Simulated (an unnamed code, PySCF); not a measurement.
# Timings for C3H8OSi: HCTH407, PBE0 and more

C3H8OSi (SMILES C=CCO[SiH3]) has 13 atoms, and is taken here as neutral and with spin multiplicity 1. An NMR calculation at the PBE0/pcSseg-1 level (132 basis functions) needed 12 s in PySCF, on 1 thread of an Arm Neoverse V2.

Neighbour distances include: Si–O 1.62 Å, C–O 1.40 Å, C–C 1.32 to 1.50 Å, Si–H 1.45 to 1.47 Å. NMR calculations with fields on a grid, run with PySCF 2.14.0 (with in-house routines). Settings: density fitting. Hardware for each run: 1 thread of an Arm Neoverse V2.

| Method | Basis | Mean C shielding (ppm) | Mean H shielding (ppm) | HOMO–LUMO gap (eV) | Wall time | Notes |
| --- | --- | --- | --- | --- | --- | --- |
| HCTH407 | STO-3G (37 functions) | 143.7 | 29.53 | 4.49 | 5.8 s |  |
| PBE0 | pcSseg-1 (132 functions) | 73.2 | 26.64 | 7.74 | 12 s | also field gradients |

No cost ratio is given, since the runs differ in settings.

Neighbour distances include: Si–O 1.62 Å, C–O 1.40 Å, C–C 1.32 to 1.50 Å, Si–H 1.45 to 1.47 Å. Single point, run with the unnamed code. Settings: def2-SVP (114 functions); no search from other starts. r²SCAN-D4 result: energy −483.45246 hartree.

The r²SCAN-D4/def2-SVP run was launched with `dft run input.yaml --threads 2 --pin off --max-ram 4350MiB --events-out events.jsonl --progress --plain --runs-dir runs`.

Times are wall-clock times, each measured once on a host shared with other jobs, which makes it rough. The results hold for the settings shown, and need not be converged.
